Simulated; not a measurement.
# Timings for C6H6Cl2: r²SCAN, CCSD(T) and more

C6H6Cl2 (SMILES C=C(Cl)C=CC=CCl) has 14 atoms, and is taken here as neutral and with spin multiplicity 1. A run at the CCSD(T)/def2-SVP level (150 basis functions) needed 37 s, on 4 threads of an Arm Neoverse V1. Every run below took under a minute.

Neighbour distances: C–Cl 1.74 to 1.76 Å, C–C 1.35 to 1.46 Å, C–H 1.09 to 1.10 Å. Single points, run with an electronic-structure code. Hardware for each run: 4 threads of an Arm Neoverse V1.

| Method | Basis | Energy (hartree) | Correlation energy (hartree) | Wall time | Notes |
| --- | --- | --- | --- | --- | --- |
| MP2 | def2-TZVPP (354 functions) | −1151.07859 | −1.33710 | 13 s | 16 frozen orbitals |
| CCSD(T) | def2-SVP (150 functions) | −1150.34239 | −1.17254 | 37 s | 16 frozen orbitals |

No ratio is drawn from the two times, since the runs differ in settings.

Another geometry was used too. Neighbour distances: C–Cl 1.72 to 1.74 Å, C–C 1.34 to 1.44 Å, C–H 1.07 to 1.08 Å. Single point, computed with an electronic-structure code. Settings: def2-SVP (150 functions); no search from other starts. r²SCAN-D4 took 2.1 s on 4 threads of an Arm Neoverse V1. Result: energy −1151.93507 hartree.

The CCSD(T)/def2-SVP run was launched with `dft run input.yaml --threads 4 --pin off --max-ram 7830MiB --events-out events.jsonl --progress --plain --runs-dir runs`.

Times are wall-clock times, each measured once on a shared host, where other jobs can slow it. The program was a development build of December 2026, and later builds may differ in speed. Unless noted, its times include a search for a lower state from other starts. The results hold for the settings shown, and need not be converged.
